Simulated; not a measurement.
# How long does PBE0 take for C2NaOTe?

C2NaOTe has 5 atoms, and is taken here with a charge of −1 and with spin multiplicity 3, which need not be its ground state. A run at the PBE0/def2-TZVPD level (208 basis functions) finished in 46 s, on 2 threads of an Arm Neoverse V1. Every run below took under a minute.

Neighbour distances include: Na–Te 2.94 Å, C–Te 2.12 Å, Na–O 2.50 Å, Na–C 2.32 to 2.59 Å. Single point, computed with an electronic-structure code. Settings: def2-TZVPD (208 functions); unrestricted; core potential. PBE0 took 46 s on 2 threads of an Arm Neoverse V1. Result: energy −581.53996 hartree.

Another geometry was used too. Neighbour distances include: Na–Te 2.88 Å, C–Te 2.08 Å, Na–O 2.79 Å, Na–C 2.39 to 2.66 Å. Single point, computed with an electronic-structure code. Settings: def2-SVPD (116 functions); unrestricted; no search from other starts; core potential. r²SCAN-D4 took 6.0 s on 2 threads of an Arm Neoverse V1. Result: energy −581.56686 hartree.

The PBE0/def2-TZVPD run was launched with `dft run input.yaml --threads 2 --pin off --max-ram 4350MiB --events-out events.jsonl --progress --plain --runs-dir runs`.

Times are wall-clock times, each measured once on a shared host, where other jobs can slow it. The program was a development build of December 2026, and later builds may differ in speed. Unless noted, its times include a search for a lower state from other starts. Results belong to these settings; their convergence is not shown here.
